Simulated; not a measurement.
# How long does B3LYP take for AlNH3Cl3?

AlNH3Cl3 has 8 atoms, and is taken here as neutral and with spin multiplicity 1. A geometry optimisation at the B3LYP/cc-pVDZ level (101 basis functions) needed 17 s, on 2 threads of an Intel Xeon 6975P-C (Granite Rapids).

Neighbour distances at the start: Al–Cl 2.11 to 2.20 Å, N–H 1.02 Å. No bond of normal length joins AlCl3 and NH3, which come within 2.64 Å. Geometry optimisation, run with an electronic-structure code. Settings: cc-pVDZ (101 functions). B3LYP took 17 s on 2 threads of an Intel Xeon 6975P-C (Granite Rapids). Result: energy −1679.92510 hartree, dipole 6.51 D.

Neighbour distances at the start: Al–Cl 2.08 to 2.19 Å, N–H 1.02 to 1.04 Å. No bond of normal length joins AlCl3 and NH3, which come within 2.58 Å. Geometry optimisation, computed with an electronic-structure code. Settings: def2-SVP (101 functions). PBE0-D4 took 25 s on 2 threads of an Arm Neoverse V1. Result: energy −1678.68644 hartree, dipole 6.45 D.

The B3LYP/cc-pVDZ run was launched with `dft run input.yaml --threads 2 --pin off --max-ram 3072MiB --backend cpu --events-out ev --progress --plain --runs-dir out`.

Times are wall-clock times, each measured once on a shared host, where other jobs can slow it. The program was a development build of December 2026, and later builds may differ in speed. Unless noted, its times include a search for a lower state from other starts. The results hold for the settings shown, and need not be converged.
